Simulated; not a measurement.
What HF and r²SCAN cost for AlSeCl2F

AlSeCl2F has 5 atoms, and is taken here as neutral and with spin multiplicity 3, which need not be its ground state. A run at the r²SCAN-D4/def2-SVP level (100 basis functions) needed 27 s, on 1 thread of an Intel Xeon at 2.7 GHz. Every run below took under a minute.

Neighbour distances: Al–Cl 2.01 to 2.03 Å, Al–F 1.65 Å. No bond of normal length joins AlCl2F and Se, which come within 2.91 Å. Single points, computed with an electronic-structure code. Settings: unrestricted. Each one ran with 1 thread of an Intel Xeon at 2.7 GHz.

Method     Basis                     Energy (hartree)  Wall time  Notes
r²SCAN-D4  def2-SVP (100 functions)  −3663.50521       27 s       no search from other starts
HF         STO-3G (50 functions)     −3619.95689       5.1 s

No cost ratio is given, since the runs differ in settings.

The r²SCAN-D4/def2-SVP run was launched with:
    dft run input.yaml --threads 1 --pin off --max-ram 2610MiB --events-out events.jsonl --progress --plain --runs-dir runs

Each time is the wall time of a single run on a host shared with other jobs, which makes it rough. The program was a development build of December 2026, and later builds may differ in speed. Unless noted, its times include a search for a lower state from other starts. Results belong to these settings; their convergence is not shown here.
